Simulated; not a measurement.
# Timings for C3H10B2: r²SCAN, CCSD(T) and more

C3H10B2 (SMILES BC(B)(C)C) has 15 atoms, and is taken here as neutral and with spin multiplicity 1. A run at the CCSD(T)/def2-SVP level (120 basis functions) finished in 6.9 s, on 2 threads of an Intel Xeon 6975P-C (Granite Rapids). Every run below took under ten seconds.

Neighbour distances: C–C 1.54 Å, B–C 1.57 Å, C–H 1.10 Å, B–H 1.21 Å. Single points, computed with an electronic-structure code. Each run used 2 threads of an Intel Xeon 6975P-C (Granite Rapids).

| Method | Basis | Energy (hartree) | Correlation energy (hartree) | Wall time | Notes |
| --- | --- | --- | --- | --- | --- |
| MP2 | def2-TZVPP (295 functions) | −169.54319 | −0.73506 | 6.3 s | 5 frozen orbitals |
| CCSD(T) | def2-SVP (120 functions) | −169.32344 | −0.69568 | 6.9 s | 5 frozen orbitals |

No cost ratio is given, since the runs differ in settings.

Another geometry was used too. Neighbour distances: C–C 1.54 Å, B–C 1.58 Å, C–H 1.09 Å, B–H 1.17 Å. Single point, run with an electronic-structure code. Settings: def2-SVP (120 functions); no search from other starts. r²SCAN-D4 took 1.1 s on 2 threads of an Intel Xeon Platinum 8488C (Sapphire Rapids). Result: energy −169.73469 hartree.

The CCSD(T)/def2-SVP run was launched with `dft run input.yaml --threads 2 --pin off --max-ram 5220MiB --events-out events.jsonl --progress --plain --runs-dir runs`.

Times are wall-clock times, each measured once on a shared host, where other jobs can slow it. The times of the program are those of a development build of December 2026. Unless noted, its times include a search for a lower state from other starts. The results hold for the settings shown, and need not be converged.
